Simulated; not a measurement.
# What LDA and CCSD(T) cost for ZnSi2NH5S

ZnSi2NH5S (SMILES S[Si]1([ZnH])N[SiH2]1) has 10 atoms, and is taken here as neutral and with spin multiplicity 1. A run at the CCSD(T)/def2-TZVPP level (291 basis functions) needed 4.5 min, on 4 threads of an Arm Neoverse V2. Every run below took under five minutes.

Neighbour distances include: Zn–Si 2.37 Å, Si–S 2.15 Å, Si–Si 2.25 Å, Si–N 1.73 to 1.74 Å. Single points, computed with an electronic-structure code. Each run used 4 threads of an Arm Neoverse V2.

| Method | Basis | Energy (hartree) | Correlation energy (hartree) | HOMO–LUMO gap (eV) | Dipole (D) | Wall time | Notes |
| --- | --- | --- | --- | --- | --- | --- | --- |
| LDA | def2-TZVPP (291 functions) | −2807.37838 | – | 3.26 | – | 1.7 s |  |
| BLYP-D4 | def2-TZVPP (291 functions) | −2814.49830 | – | 3.28 | – | 2.6 s |  |
| B97M-V | def2-TZVPP (291 functions) | −2813.81014 | – | 3.61 | – | 11 s |  |
| r²SCAN-D4 | def2-TZVPP (291 functions) | −2814.30007 | – | 3.73 | 1.32 | 6.5 s | also forces |
| HSE06-D4 | def2-TZVPP (291 functions) | −2813.70918 | – | 4.27 | – | 6.0 s |  |
| LC-ωPBE | def2-TZVPP (291 functions) | −2813.85228 | – | 9.34 | – | 3.7 s |  |
| PBE0-D4 | def2-TZVPP (291 functions) | −2813.73459 | – | 5.02 | – | 5.5 s |  |
| B2PLYP | def2-TZVPP (291 functions) | −2813.72284 | – | – | – | 8.0 s | 25 frozen orbitals |
| MP2 | def2-QZVPP (517 functions) | −2811.92614 | −1.21780 | – | – | 28 s | 25 frozen orbitals |
| RPA@PBE | def2-TZVPP (291 functions) | −2812.25648 | −1.71762 | – | – | 6.5 s | 25 frozen orbitals |
| CCSD(T) | def2-TZVPP (291 functions) | −2811.81585 | −1.18030 | – | – | 4.5 min | 25 frozen orbitals |

At the same numerical settings on the same kind of machine, B2PLYP/def2-TZVPP took about 4.7 times as long as LDA/def2-TZVPP, RPA@PBE/def2-TZVPP about 3.8 times and CCSD(T)/def2-TZVPP about 160 times. No ratio to LDA/def2-TZVPP is drawn for r²SCAN-D4/def2-TZVPP or MP2/def2-QZVPP, since the runs differ in settings.

The CCSD(T)/def2-TZVPP run was launched with `dft run in.yaml --threads 4 --pin off --events-out ev --progress --plain --max-ram 10444MiB`.

Times are wall-clock times, each measured once on a host shared with other jobs, which makes it rough. The times of the program are those of a development build of December 2026. Unless noted, its times include a search for a lower state from other starts. The results hold for the settings shown, and need not be converged.
